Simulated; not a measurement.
# What HF and r²SCAN cost for GaSiNHCl2

GaSiNHCl2 (SMILES N=[Si][Ga]([Cl])[Cl]) has 6 atoms, and is taken here as neutral and with spin multiplicity 2. A run at the r²SCAN-D4/def2-SVP level (105 basis functions) took 2.4 s, on 2 threads of an Intel Xeon 6975P-C (Granite Rapids). Every run below took under ten seconds.

Neighbour distances: Ga–Cl 2.15 Å, Ga–Si 2.50 Å, Si–N 1.61 Å, N–H 1.01 Å. Single points, run with an electronic-structure code. Settings: unrestricted. Each run used 2 threads of an Intel Xeon 6975P-C (Granite Rapids).
- r²SCAN-D4 (def2-SVP, 105 functions; no search from other starts): 2.4 s; energy −3189.38904 hartree
- HF (STO-3G, 51 functions): 7.8 s; energy −3150.11631 hartree

No ratio is drawn from the two times, since the runs differ in settings. ⟨S²⟩ of the unrestricted determinant reaches 1.84, against 0.75 for a pure spin state.

The r²SCAN-D4/def2-SVP run was launched with `dft run input.yaml --threads 2 --pin off --max-ram 4350MiB --events-out events.jsonl --progress --plain --runs-dir runs`.

Times are wall-clock times, each measured once on a host shared with other jobs, which makes it rough. The times of the program are those of a development build of December 2026. Unless noted, its times include a search for a lower state from other starts. Results belong to these settings; their convergence is not shown here.
